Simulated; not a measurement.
The cost of calculations on CrGa3

The system is a crystal of composition CrGa3. A run at the r²SCAN level (4 atoms, 12×12×12 k mesh) needed 11 s, on 1 thread of an Intel Xeon 6975P-C (Granite Rapids). Every run below took under a minute.

Cell: 4 atoms, space group Fm-3m, edges of 4.606 Å, angles of 60°, 17.28 Å³ per atom. Single points with forces and stress, computed with an electronic-structure code. Settings: a 12×12×12 k mesh; no spin polarisation. Each one ran with 1 thread of an Intel Xeon 6975P-C (Granite Rapids).

Method  Basis        Gap (eV)  Pressure (GPa)  Wall time
PBE     PAW, 420 eV  none      −7.4            3.7 s
r²SCAN  PAW, 500 eV  none      −10.8           11 s

No ratio is drawn from the two times, since the runs differ in settings.

The r²SCAN run was launched with:
    dft run input.yaml --threads 1 --pin off --max-ram 2560MiB --backend cpu --events-out ev --progress --plain --runs-dir out

Times are wall-clock times, each measured once on a host shared with other jobs, which makes it rough. The program was a development build of December 2026, and later builds may differ in speed. The results hold for the settings shown, and need not be converged.
